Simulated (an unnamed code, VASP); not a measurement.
How long does r²SCAN take for Si7C?

The system is a periodic cell of composition Si7C. A run at the r²SCAN level (64 atoms, 1×1×1 shifted k mesh) finished in 48 min in VASP, with 1 MPI rank on an Intel Xeon Platinum 8488C (Sapphire Rapids).

Cell: 64 atoms, space group P1, edges of 10.321 Å, angles of 90°, 17.18 Å³ per atom. Single points with forces and stress, run with VASP 6.6.1. Settings: plane waves to 520 eV with PAW (C, Si); a 1×1×1 shifted k mesh; no spin polarisation; symmetry off.

Method  Gap (eV)  Pressure (GPa)  Largest force (eV/Å)  Wall time  Hardware
PBEsol  0.40      0.1             0.223                 40 min     1 MPI rank, Intel Xeon Platinum 8259CL (Cascade Lake)
r²SCAN  0.63      0.6             0.592                 48 min     1 MPI rank, Intel Xeon Platinum 8488C (Sapphire Rapids)

No cost ratio is given, since the runs differ in hardware. From PBEsol to r²SCAN the gap goes from 0.40 to 0.63 eV. The time of r²SCAN includes a first step with PBE, which took 16 min.

The cell is the same as above. Single point with forces, populations and analysis of states, run with the unnamed code. Settings: plane waves to 500 eV with PAW; a 1×1×1 shifted k mesh; no spin polarisation; symmetry off. r²SCAN result: gap 0.64 eV, largest force 0.450 eV/Å.

Each step of the r²SCAN (VASP) run was launched with:
    mpirun -np 1 vasp_std > vasp.out

Times are wall-clock times, each measured once on a shared host, where other jobs can slow it. Gaps are read on the k mesh, which can miss the band edges. Results belong to these settings; their convergence is not shown here.
